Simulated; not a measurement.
# How long does r²SCAN take for SnGe7?

The system is a periodic cell of composition SnGe7. A relaxation of the atoms and part of the cell at the r²SCAN level (32 atoms, 3×3×6 shifted k mesh) finished in 11 min, on 8 threads of an AMD EPYC 9R14 (Zen 4).

Starting cell: 32 atoms, space group P1, edges of 11.350, 11.350 and 5.852 Å, angles of 90°, 23.56 Å³ per atom. Relaxation of the atoms and part of the cell, run with an electronic-structure code. Settings: plane waves to 500 eV with PAW; a 3×3×6 shifted k mesh; no spin polarisation. r²SCAN took 11 min on 8 threads of an AMD EPYC 9R14 (Zen 4). Result: relaxed volume 23.65 Å³/atom, gap 0.46 eV.

Starting cell: 32 atoms, space group P1, edges of 11.354, 11.354 and 5.854 Å, angles of 90°, 23.58 Å³ per atom. Relaxation of the atoms and part of the cell, run with an electronic-structure code. Settings: plane waves to 420 eV with PAW; a 3×3×6 shifted k mesh; no spin polarisation. PBEsol took 5.8 min on 8 threads of an AMD EPYC 9R14 (Zen 4). Result: relaxed volume 23.66 Å³/atom, gap 0.13 eV.

The r²SCAN run was launched with `dft run input.yaml --threads 8 --pin off --max-ram 12288MiB --backend cpu --events-out ev --progress --plain --runs-dir out`.

Each time is the wall time of a single run on a host shared with other jobs, which makes it rough. The program was a development build of December 2026, and later builds may differ in speed. Gaps are read on the k mesh, which can miss the band edges. Results belong to these settings; their convergence is not shown here.
